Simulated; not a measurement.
# Si2H3SO: results and run times by method

Si2H3SO (SMILES [O][SiH]1[SiH2]S1) has 7 atoms, and is taken here as neutral and with spin multiplicity 2. A run at the r²SCAN-D4/def2-SVP level (83 basis functions) needed 2.8 s, on 2 threads of an Arm Neoverse V1. Every run below took under ten seconds.

Neighbour distances: Si–S 2.10 to 2.28 Å, Si–Si 2.45 Å, Si–O 1.51 Å, Si–H 1.44 to 1.45 Å. Single points, computed with an electronic-structure code. Settings: unrestricted. Each run used 2 threads of an Arm Neoverse V1.
- r²SCAN-D4 (def2-SVP, 83 functions; no search from other starts): 2.8 s; energy −1053.71990 hartree
- HF (STO-3G, 35 functions): 0.52 s; energy −1039.89952 hartree

No cost ratio is given, since the runs differ in settings. ⟨S²⟩ of the unrestricted determinant reaches 0.95, against 0.75 for a pure spin state.

The r²SCAN-D4/def2-SVP run was launched with `dft run input.yaml --threads 2 --pin off --max-ram 4350MiB --events-out events.jsonl --progress --plain --runs-dir runs`.

Times are wall-clock times, each measured once on a host shared with other jobs, which makes it rough. The program was a development build of December 2026, and later builds may differ in speed. Unless noted, its times include a search for a lower state from other starts. The results hold for the settings shown, and need not be converged.
